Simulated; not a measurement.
# How long does CCSD(T) take for NbTe2?

NbTe2 has 3 atoms, and is taken here with a charge of +1 and with spin multiplicity 1. A run at the CCSD(T)/def2-TZVPP level (156 basis functions) took 99 s, on 4 threads of an Arm Neoverse V2, building on an earlier run. Every run below took under five minutes.

Neighbour distances: Te–Te 2.73 Å, Nb–Te 2.58 Å. Single points, run with an electronic-structure code. Settings: no search from other starts; core potential; started from an earlier run. Each one ran with 4 threads of an Arm Neoverse V2.

| Method | Basis | Energy (hartree) | Correlation energy (hartree) | HOMO–LUMO gap (eV) | Wall time | Notes |
| --- | --- | --- | --- | --- | --- | --- |
| BLYP-D4 | def2-TZVP (140 functions) | −592.65452 | – | – | 1.6 s |  |
| revPBE-D4 | def2-TZVP (140 functions) | −592.91519 | – | – | 1.5 s |  |
| r²SCAN-D4 | def2-TZVP (140 functions) | −592.98957 | – | 0.21 | 3.6 s |  |
| PBE0-D4 | def2-TZVP (140 functions) | −592.76738 | – | 2.13 | 3.7 s |  |
| CCSD(T) | def2-TZVPP (156 functions) | −591.42353 | −1.30085 | – | 99 s | 8 frozen orbitals |

No ratio to BLYP-D4/def2-TZVP is drawn for r²SCAN-D4/def2-TZVP, PBE0-D4/def2-TZVP or CCSD(T)/def2-TZVPP, because of different settings or a start from an earlier run.

The CCSD(T)/def2-TZVPP run was launched with `dft run in.yaml --threads 4 --pin off --events-out ev --progress --plain --max-ram 3916MiB`.

Each time is the wall time of a single run on a host shared with other jobs, which makes it rough. The program was a development build of December 2026, and later builds may differ in speed. Results belong to these settings; their convergence is not shown here.
